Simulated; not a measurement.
# The cost of calculations on C19H14N2S4

C19H14N2S4 (SMILES CN(C)c1ccc(-c2ccc(-c3ccc(-c4ccc(C#N)s4)s3)s2)s1) has 39 atoms, and is taken here as neutral and with spin multiplicity 3, which need not be its ground state. A run at the PBE0-D4/def2-TZVP level (883 basis functions) needed 28 s, on one NVIDIA H100 GPU and 2 threads of an AMD EPYC 7R13 (Zen 3).

Neighbour distances: C–S 1.75 to 1.77 Å, C–N 1.18 to 1.45 Å, C–C 1.39 to 1.44 Å, C–H 1.10 to 1.12 Å. Single points, computed with an electronic-structure code. Settings: def2-TZVP (883 functions); unrestricted; no search from other starts; density fitting. Each one ran with one NVIDIA H100 GPU and 2 threads of an AMD EPYC 7R13 (Zen 3).

| Method | Energy (hartree) | Wall time | Notes |
| --- | --- | --- | --- |
| PBE-D4 | −2433.33376 | 15 s | started from an earlier run |
| PBE0-D4 | −2433.48237 | 28 s |  |

No cost ratio is given, since the runs differ in settings.

The PBE0-D4 run was launched with `dft run in.yaml --threads 2 --pin off --events-out ev --progress --plain --max-ram 32768MiB --backend cuda --devices 0, --max-vram 18GiB`.

Times are wall-clock times, each measured once on a shared host, where other jobs can slow it. Other jobs may have used the GPU too. The times of the program are those of a development build of December 2026. The results hold for the settings shown, and need not be converged.
